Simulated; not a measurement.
# The cost of calculations on C2H6BClO

C2H6BClO has 11 atoms, and is taken here as neutral and with spin multiplicity 1. A run at the CCSD(T)/def2-TZVPP level (250 basis functions) needed 2.5 min, on 4 threads of an Arm Neoverse V1. Every run below took under five minutes.

Neighbour distances include: B–Cl 1.72 Å, C–O 1.52 Å, B–O 1.33 Å, B–C 1.50 Å. No bond of normal length joins CH2BClO and CH4, which come within 2.85 Å. The geometry need not be a minimum. Single points, computed with an electronic-structure code. Hardware for each run: 4 threads of an Arm Neoverse V1.

| Method | Basis | Energy (hartree) | Correlation energy (hartree) | HOMO–LUMO gap (eV) | Wall time | Notes |
| --- | --- | --- | --- | --- | --- | --- |
| BLYP-D4 | def2-TZVPP (250 functions) | −640.15819 | – | – | 1.9 s |  |
| PBE-D4 | def2-TZVPP (250 functions) | −639.79964 | – | – | 1.8 s |  |
| B97M-V | def2-TZVPP (250 functions) | −640.08994 | – | – | 8.0 s |  |
| r²SCAN-D4 | def2-TZVPP (250 functions) | −640.08185 | – | – | 3.7 s |  |
| HF | STO-3G (35 functions) | −631.12218 | – | – | 0.10 s |  |
| B3LYP-D4 | def2-TZVPP (250 functions) | −640.25206 | – | – | 2.3 s |  |
| PBE0-D4 | def2-TZVPP (250 functions) | −639.85196 | – | 8.18 | 2.8 s |  |
| ωB97M-V | def2-TZVPP (250 functions) | −640.10959 | – | – | 7.5 s |  |
| PBE-QIDH | def2-TZVPP (250 functions) | −639.73682 | – | – | 4.9 s | 9 frozen orbitals |
| MP2 | def2-QZVPP (478 functions) | −639.35762 | −0.94742 | – | 20 s | 9 frozen orbitals |
| RPA@PBE | def2-TZVPP (250 functions) | −639.78264 | −1.44582 | – | 5.0 s | 9 frozen orbitals |
| CCSD(T) | def2-TZVPP (250 functions) | −639.35323 | −0.96420 | – | 2.5 min | 9 frozen orbitals |

With matching settings and hardware, PBE-QIDH/def2-TZVPP took about 2.7 times as long as PBE-D4/def2-TZVPP, RPA@PBE/def2-TZVPP about 2.8 times and CCSD(T)/def2-TZVPP about 82 times. No ratio to PBE-D4/def2-TZVPP is drawn for MP2/def2-QZVPP, since the runs differ in settings.

The CCSD(T)/def2-TZVPP run was launched with `dft run in.yaml --threads 4 --pin off --events-out ev --progress --plain --max-ram 9574MiB`.

Each time is the wall time of a single run on a shared host, where other jobs can slow it. The program was a development build of December 2026, and later builds may differ in speed. Unless noted, its times include a search for a lower state from other starts. Results belong to these settings; their convergence is not shown here.
